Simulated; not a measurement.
# The cost of calculations on CH3AlFGe

CH3AlFGe has 7 atoms, and is taken here with a charge of −1 and with spin multiplicity 1. A run at the CCSD(T)/def2-SVPD level (129 basis functions) took 23 s, on 2 threads of an AMD EPYC 7R43 (Zen 3).

Neighbour distances include: Al–Ge 2.87 Å, Ge–F 2.20 Å, Ge–C 1.81 Å, Al–F 1.84 Å. Single points, computed with an electronic-structure code. Each run used 2 threads of an AMD EPYC 7R43 (Zen 3).

| Method | Basis | Energy (hartree) | Correlation energy (hartree) | HOMO–LUMO gap (eV) | Wall time | Notes |
| --- | --- | --- | --- | --- | --- | --- |
| PBE0 | def2-TZVPD (201 functions) | −2458.81199 | – | 4.59 | 7.8 s | also forces |
| MP2 | def2-TZVPPD (230 functions) | −2457.22389 | −0.76288 | – | 7.5 s | 16 frozen orbitals |
| CCSD(T) | def2-SVPD (129 functions) | −2456.64983 | −0.69555 | – | 23 s | 16 frozen orbitals |

No ratio to PBE0/def2-TZVPD is drawn for MP2/def2-TZVPPD or CCSD(T)/def2-SVPD, since the runs differ in settings.

The CCSD(T)/def2-SVPD run was launched with `dft run input.yaml --threads 2 --pin off --max-ram 4350MiB --events-out events.jsonl --progress --plain --runs-dir runs`.

Each time is the wall time of a single run on a shared host, where other jobs can slow it. The times of the program are those of a development build of December 2026. Unless noted, its times include a search for a lower state from other starts. The results hold for the settings shown, and need not be converged.
